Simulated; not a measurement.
# Hf4AsN3 at 2 levels of theory: results, times and hardware

The system is a crystal of composition Hf4AsN3. A relaxation of cell and atoms at the r²SCAN level (8 atoms, 8×8×8 k mesh) needed 3.3 min, on 1 thread of an Arm Neoverse V2.

Starting cell: 8 atoms, space group Pm-3m, edges of 4.744 Å, angles of 90°, 13.35 Å³ per atom. Relaxation of cell and atoms, computed with an electronic-structure code. Settings: plane waves to 500 eV with PAW; an 8×8×8 k mesh; no spin polarisation. r²SCAN took 3.3 min on 1 thread of an Arm Neoverse V2. Result: relaxed volume 13.79 Å³/atom, no gap.

Starting cell: 8 atoms, space group Pm-3m, edges of 4.715 Å, angles of 90°, 13.11 Å³ per atom. Relaxation of cell and atoms, computed with an electronic-structure code. Settings: plane waves to 420 eV with PAW; an 8×8×8 k mesh; no spin polarisation. PBEsol took 32 s on 1 thread of an AMD EPYC 9R45 (Zen 5). Result: relaxed volume 13.54 Å³/atom, no gap.

The r²SCAN run was launched with `dft run input.yaml --threads 1 --pin off --max-ram 2560MiB --backend cpu --events-out ev --progress --plain --runs-dir out`.

Each time is the wall time of a single run on a shared host, where other jobs can slow it. The times of the program are those of a development build of December 2026. The results hold for the settings shown, and need not be converged.
